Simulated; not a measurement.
# What r²SCAN and CCSD(T) cost for CH5NSSi

CH5NSSi (SMILES C[Si](=N)S) has 9 atoms, and is taken here as neutral and with spin multiplicity 1. A run at the CCSD(T)/def2-SVP level (89 basis functions) needed 2.8 s, on 2 threads of an AMD EPYC 7B13 (Zen 3). Every run below took under ten seconds.

Neighbour distances include: Si–S 2.14 Å, Si–N 1.60 Å, Si–C 1.85 Å, S–H 1.35 Å. Single points, computed with an electronic-structure code. Each run used 2 threads of an AMD EPYC 7B13 (Zen 3).
- MP2 (def2-TZVPP, 216 functions; 12 frozen orbitals): 3.0 s; energy −782.45166 hartree, correlation energy −0.68181 hartree
- CCSD(T) (def2-SVP, 89 functions; 12 frozen orbitals): 2.8 s; energy −782.01067 hartree, correlation energy −0.60269 hartree

No ratio is drawn from the two times, since the runs differ in settings.

Another geometry was used too. Neighbour distances include: Si–S 2.17 Å, Si–N 1.61 Å, Si–C 1.88 Å, S–H 1.33 Å. Single point, computed with an electronic-structure code. Settings: def2-SVP (89 functions); no search from other starts. r²SCAN-D4 took 1.1 s on 2 threads of an AMD EPYC 7B13 (Zen 3). Result: energy −783.17063 hartree, HOMO–LUMO gap 4.89 eV.

The CCSD(T)/def2-SVP run was launched with `dft run input.yaml --threads 2 --pin off --max-ram 5220MiB --events-out events.jsonl --progress --plain --runs-dir runs`.

Each time is the wall time of a single run on a shared host, where other jobs can slow it. The times of the program are those of a development build of December 2026. Unless noted, its times include a search for a lower state from other starts. Results belong to these settings; their convergence is not shown here.
